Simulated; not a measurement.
# The cost of calculations on Sn7

Sn7 has 7 atoms, and is taken here with a charge of −1 and with spin multiplicity 2. A run at the B2PLYP/def2-SVP level (182 basis functions) finished in 25 s, on 4 threads of an Arm Neoverse V1, building on an earlier run. Every run below took under a minute.

Neighbour distances: Sn–Sn 3.07 to 3.22 Å. Single points, run with an electronic-structure code. Settings: def2-SVP (182 functions); unrestricted; no search from other starts; core potential. Each run used 4 threads of an Arm Neoverse V1.
- PBE-D4 (started from an earlier run): 9.0 s; energy −1500.51332 hartree
- PBE0-D4: 19 s; energy −1500.54919 hartree
- B2PLYP (28 frozen orbitals; started from an earlier run): 25 s; energy −1498.55080 hartree

No ratio to PBE-D4 is drawn for PBE0-D4 or B2PLYP, because of different settings or a start from an earlier run.

The B2PLYP run was launched with `dft run in.yaml --threads 4 --pin off --events-out ev --progress --plain --max-ram 4787MiB`.

Each time is the wall time of a single run on a host shared with other jobs, which makes it rough. The program was a development build of December 2026, and later builds may differ in speed. The results hold for the settings shown, and need not be converged.
